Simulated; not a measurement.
# O2 at 2 levels of theory: results, times and hardware

O2 has 2 atoms, and is taken here with a charge of −2 and with spin multiplicity 1. A run at the r²SCAN50-D3(BJ)/6-31++G** level (36 basis functions) took 0.80 s, on 2 threads of an AMD EPYC 7R13 (Zen 3). Every run below took under ten seconds.

Neighbour distances: O–O 1.32 Å. Single point, computed with an electronic-structure code. Settings: 6-31++G** (36 functions). r²SCAN50-D3(BJ) took 0.80 s on 2 threads of an AMD EPYC 7R13 (Zen 3). Result: energy −149.91484 hartree.

Another geometry was used too. Neighbour distances: O–O 0.78 Å. The geometry need not be a minimum. Single point, run with an electronic-structure code. Settings: 6-31G (18 functions); density fitting. BLYP took 0.20 s on 2 threads of an AMD EPYC 7R13 (Zen 3). Result: energy −148.28559 hartree.

The r²SCAN50-D3(BJ)/6-31++G** run was launched with `dft run in.yaml --threads 2 --pin off --events-out ev --progress --plain --max-ram 32768MiB --backend cpu`.

Each time is the wall time of a single run on a host shared with other jobs, which makes it rough. The times of the program are those of a development build of December 2026. Unless noted, its times include a search for a lower state from other starts. Results belong to these settings; their convergence is not shown here.
